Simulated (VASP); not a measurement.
TbCd at 3 levels of theory: results, times and hardware

The system is a crystal of composition TbCd. A run at the r²SCAN level (2 atoms, 8×8×8 k mesh) needed 23 min in VASP, with 1 MPI rank on an AMD EPYC (Zen 5).

Cell: 2 atoms, space group Pm-3m, edges of 3.783 Å, angles of 90°, 27.07 Å³ per atom. Single points with populations, run with VASP 6.6.1. Settings: spin-polarised.

Method  Basis                 k mesh    Gap (eV)  Pressure (GPa)  Net moment (μB)  Wall time  Hardware                           Notes
LDA     PAW (Cd, Tb), 520 eV  10×10×10  none      −4.7            5.86             5.4 min    1 MPI rank, AMD EPYC 7R13 (Zen 3)  also field gradients
PBEsol  PAW (Cd, Tb), 600 eV  8×8×8     none      −2.4            6.01             3.1 min    1 MPI rank, AMD EPYC (Zen 5)
r²SCAN  PAW (Cd, Tb), 800 eV  8×8×8     none      −1.2            6.45             23 min     1 MPI rank, AMD EPYC (Zen 5)

No ratio to LDA is drawn for r²SCAN, since the runs differ in hardware and settings. The time of r²SCAN includes a first step with PBE, which took 4.2 min. A busy host probably lengthened the run of LDA.

Each step of the r²SCAN run was launched with:
    mpirun -np 1 vasp_std > vasp.out

Each time is the wall time of a single run on a host shared with other jobs, which makes it rough. Some runs may not have reached the lowest state. The results hold for the settings shown, and need not be converged.
